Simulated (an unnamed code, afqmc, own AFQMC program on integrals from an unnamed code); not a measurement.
# The cost of calculations on PtCl

PtCl has 2 atoms, and is taken here with a charge of +1 and with spin multiplicity 3, which need not be its ground state. A run at the CCSDT(Q)/def2-SVP level (50 basis functions) needed 36 s in the unnamed code, on one NVIDIA H100 GPU and 1 thread of an AMD EPYC 7R13 (Zen 3).

Neighbour distances: Pt–Cl 2.13 Å. The geometry need not be a minimum. Single points, computed with the unnamed code. Settings: unrestricted; core potential.

| Method | Basis | Energy (hartree) | Correlation energy (hartree) | Wall time | Hardware | Notes |
| --- | --- | --- | --- | --- | --- | --- |
| PBE | def2-SVP (50 functions) | −578.86958 | – | 24 s | 1 thread, Arm Neoverse V1 |  |
| r²SCAN | def2-SVP (50 functions) | −579.03226 | – | 23 s | 1 thread, AMD EPYC 7R13 (Zen 3) |  |
| HF | def2-SVP (50 functions) | −577.44912 | – | 5.0 s | 1 thread, Arm Neoverse V1 |  |
| B3LYP | def2-SVP (50 functions) | −579.06479 | – | 18 s | 1 thread, Arm Neoverse V1 |  |
| CAM-B3LYP | def2-SVP (50 functions) | −578.96671 | – | 12 s | 1 thread, Arm Neoverse V1 |  |
| ωB97X-V | def2-SVP (50 functions) | −578.89721 | – | 30 s | 1 thread, Arm Neoverse V1 |  |
| B2PLYP | def2-SVP (50 functions) | −578.61938 | – | 22 s | 1 thread, Arm Neoverse V1 | 9 frozen orbitals |
| MP2 | def2-mTZVP (58 functions) | −577.81226 | −0.21623 | 15 s | 1 thread, Arm Neoverse V1 | 9 frozen orbitals |
| RPA@PBE | def2-SVP (50 functions) | −577.93905 | −0.54850 | 27 s | 1 thread, Arm Neoverse V1 | 9 frozen orbitals |

No ratio to PBE/def2-SVP is drawn for the higher levels, because of different hardware or settings or searches for a lower state.

Another geometry was used too. No bond of normal length joins Pt and Cl, which come within 5.72 Å. The geometry need not be a minimum. Single point, computed with afqmc (an in-house AFQMC program). Settings: def2-SVP (50 functions); unrestricted; 16 correlated electrons; integrals made beforehand. AFQMC/CISD (phaseless, with the CISD trial state; statistical error 0.13 millihartree) result: energy −577.72960 hartree.

Another geometry was used too. Neighbour distances: Pt–Cl 1.91 Å. The geometry need not be a minimum. Single points, computed with the unnamed code. Settings: def2-SVP (50 functions); unrestricted; core potential.

| Method | Energy (hartree) | Correlation energy (hartree) | Wall time | Hardware | Notes |
| --- | --- | --- | --- | --- | --- |
| PBE | −578.84271 | – | 5.5 s | 1 thread, AMD EPYC 7R13 (Zen 3) |  |
| CCSDT(Q) | −577.77138 | −0.37116 | 36 s | 1 × NVIDIA H100 + 1 thread, AMD EPYC 7R13 (Zen 3) | 9 frozen orbitals |

No ratio is drawn from the two times, since the runs differ in hardware.

The CCSDT(Q)/def2-SVP run was launched with `dft run in.yaml --threads 1 --pin off --events-out ev --progress --plain --max-ram 16896MiB --backend cuda --devices 0, --max-vram 18GiB`.

Each time is the wall time of a single run on a shared host, where other jobs can slow it. Other jobs may have used the GPU too. The unnamed code was a development build of December 2026, and later builds may differ in speed. Unless noted, its times include a search for a lower state from other starts. Results belong to these settings; their convergence is not shown here.
